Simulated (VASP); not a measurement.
# Timings for Ta16N15: PBE and r²SCAN

The system is a supercell of composition Ta16N15. A run at the r²SCAN level (31 atoms, 3×3×3 k mesh) finished in 66 min in VASP, with 1 MPI rank on an Intel Xeon (Emerald Rapids).

Cell: 31 atoms, edges of 7.648 Å, angles of 109.5°, 11.11 Å³ per atom. Single points with forces and stress, computed with VASP 6.6.1. Settings: no spin polarisation.

| Method | Basis | k mesh | Gap (eV) | Pressure (GPa) | Largest force (eV/Å) | Wall time | Hardware | Notes |
| --- | --- | --- | --- | --- | --- | --- | --- | --- |
| PBE | PAW (N, Ta_pv), 520 eV | 4×4×4 | none | 3.9 | 0.326 | 87 min | 1 MPI rank, Intel Xeon |  |
| r²SCAN | PAW (N, Ta_pv), 580 eV | 3×3×3 | none | 0.2 | 0.515 | 66 min | 1 MPI rank, Intel Xeon (Emerald Rapids) | also fields on a grid |

No ratio is drawn from the two times, since the runs differ in hardware and settings. The time of r²SCAN includes a first step with PBE, which took 26 min.

Each step of the r²SCAN run was launched with `mpirun -np 1 vasp_std > vasp.out`.

Times are wall-clock times, each measured once on a host shared with other jobs, which makes it rough. The results hold for the settings shown, and need not be converged.
